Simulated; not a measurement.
# CH4NSi: results and run times by method

CH4NSi has 7 atoms, and is taken here as neutral and with spin multiplicity 2. A run at the CCSD(T)/def2-TZVPP level (160 basis functions) finished in 1.8 min, on 2 threads of an Arm Neoverse N1.

Neighbour distances include: Si–N 1.81 Å, Si–C 1.86 Å, C–N 1.61 Å, Si–H 1.49 Å. Single points, run with an electronic-structure code. Settings: def2-TZVPP (160 functions); unrestricted. Hardware for each run: 2 threads of an Arm Neoverse N1.

| Method | Energy (hartree) | Correlation energy (hartree) | Wall time | Notes |
| --- | --- | --- | --- | --- |
| PBE-D4 | −384.37244 | – | 4.7 s |  |
| r²SCAN-D4 | −384.55838 | – | 11 s |  |
| B3LYP-D4 | −384.66641 | – | 5.5 s |  |
| PBE0-D4 | −384.40338 | – | 6.0 s |  |
| ωB97M-V | −384.56909 | – | 20 s |  |
| CCSD(T) | −383.99176 | −0.52461 | 1.8 min | 7 frozen orbitals |

No ratio to PBE-D4 is drawn for the higher levels, because of different settings or searches for a lower state.

The CCSD(T) run was launched with `dft run in.yaml --threads 2 --pin off --events-out ev --progress --plain --max-ram 4352MiB`.

Each time is the wall time of a single run on a shared host, where other jobs can slow it. The program was a development build of December 2026, and later builds may differ in speed. Unless noted, its times include a search for a lower state from other starts. Results belong to these settings; their convergence is not shown here.
